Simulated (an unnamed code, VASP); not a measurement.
How long does HSE06 take for Ga2P2?

The system is an interface cell of composition Ga2P2. A run at the HSE06 level (4 atoms, 4×4×2 k mesh) finished in 4.2 s in the unnamed code, on one NVIDIA GB300 GPU and 8 threads of an Arm Neoverse V2.

Cell: 4 atoms, edges of 4.002, 4.002 and 5.230 Å, angles of 90°. Single points with forces, populations and analysis of states, computed with the unnamed code. Settings: a 4×4×2 k mesh; no spin polarisation. Each run used one NVIDIA GB300 GPU and 8 threads of an Arm Neoverse V2.

Method  Basis        Gap (eV)  Wall time
r²SCAN  PAW, 500 eV  1.34      1.6 s
HSE06   PAW, 420 eV  1.76      4.2 s

No ratio is drawn from the two times, since the runs differ in settings.

Another structure of this composition: 4 atoms, edges of 3.868, 5.470 and 3.835 Å, angles of 90°. Single points with forces and stress, run with VASP 6.6.1. Settings: no spin polarisation.

Method  Basis                  k mesh  Gap (eV)
PBEsol  PAW (Ga_d, P), 400 eV  6×4×6   1.47
r²SCAN  PAW (Ga_d, P), 440 eV  4×3×4   1.85
HSE06   PAW (Ga_d, P), 400 eV  4×3×4   2.25

r²SCAN and HSE06 include a first step with PBE.

Each step of the HSE06 (VASP) run was launched with:
    mpirun -np 1 vasp_std > vasp.out

Times are wall-clock times, each measured once on a host shared with other jobs, which makes it rough. Other jobs may have used the GPU too. The unnamed code was a development build of December 2026, and later builds may differ in speed. Gaps lie between the cell's highest filled and lowest empty level on the k mesh. The results hold for the settings shown, and need not be converged.
